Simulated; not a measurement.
The cost of calculations on BaBr2

The system is a crystal of composition BaBr2. A run at the G₀W₀@PBE level (3 atoms, 6×6×4 k mesh) finished in 4.3 min, on one NVIDIA H100 GPU and 2 threads of an AMD EPYC 7R13 (Zen 3). Every run below took under ten minutes.

Cell: 3 atoms, space group P-3m1, edges of 4.921, 4.921 and 5.862 Å, angles of 90°, 90° and 120°, 40.98 Å³ per atom. Single points, computed with an electronic-structure code. Settings: a 6×6×4 k mesh; no spin polarisation.

Method       Basis        Gap (eV)  Pressure (GPa)  Largest force (eV/Å)  Wall time  Hardware                                            Notes
LDA          PAW, 420 eV  3.93      −1.6            0.202                 2.0 s      2 threads, Arm Neoverse V1                          also forces, stress and bands on a path
PBE          PAW, 420 eV  4.34      0.9             0.017                 1.9 s      2 threads, Arm Neoverse V2                          also forces, stress and bands on a path
r²SCAN       PAW, 500 eV  4.86      0.6             0.007                 5.7 s      2 threads, Arm Neoverse V1                          also forces, stress, bands on a path and fields on a grid
HSE06        PAW, 420 eV  5.45      0.6             0.060                 2.5 min    2 threads, Arm Neoverse V1                          also forces, stress and bands on a path
PBE0         PAW, 420 eV  6.16      0.6             0.061                 2.5 min    2 threads, Arm Neoverse V1                          also forces, stress and bands on a path
G₀W₀@PBE     PAW, 420 eV  6.48      –               –                     4.3 min    1 × NVIDIA H100 + 2 threads, AMD EPYC 7R13 (Zen 3)  1308 empty bands; screening to 260 eV; contour deformation
G₀W₀@PBE0    PAW, 420 eV  7.17      –               –                     5.3 min    1 × NVIDIA H100 + 2 threads, AMD EPYC 7R13 (Zen 3)  674 empty bands; screening to 180 eV; contour deformation
G₀W₀@r²SCAN  PAW, 500 eV  6.68      –               –                     2.9 min    1 × NVIDIA H100 + 2 threads, AMD EPYC 7R13 (Zen 3)  674 empty bands; screening to 180 eV; contour deformation

On like hardware and at like settings, PBE0 took about 74 times as long as LDA. No ratio to LDA is drawn for some of the others, since the runs differ in hardware or settings. The gap is 1.11 eV wider with HSE06 than with PBE. The 6.48 eV of G₀W₀@PBE is a quasiparticle gap; its starting point has 4.34 eV.

Starting cell: 3 atoms, space group P-3m1, edges of 4.917, 4.917 and 5.861 Å, angles of 90°, 90° and 120°, 40.90 Å³ per atom. Relaxation of cell and atoms, run with an electronic-structure code. Further output: fields on a grid. Settings: plane waves to 500 eV with PAW; a 6×6×4 k mesh; no spin polarisation. r²SCAN+rVV10 took 21 s on 2 threads of an Arm Neoverse V1. Result: relaxed volume 40.98 Å³/atom, gap 4.77 eV.

The r²SCAN+rVV10 run was launched with:
    dft run input.yaml --threads 2 --pin off --max-ram 2211MiB --backend cpu --events-out ev --progress --plain --runs-dir out

Times are wall-clock times, each measured once on a shared host, where other jobs can slow it. Other jobs may have used the GPU too. The times of the program are those of a development build of December 2026. Gaps are read on the k mesh, which can miss the band edges. Results belong to these settings; their convergence is not shown here.
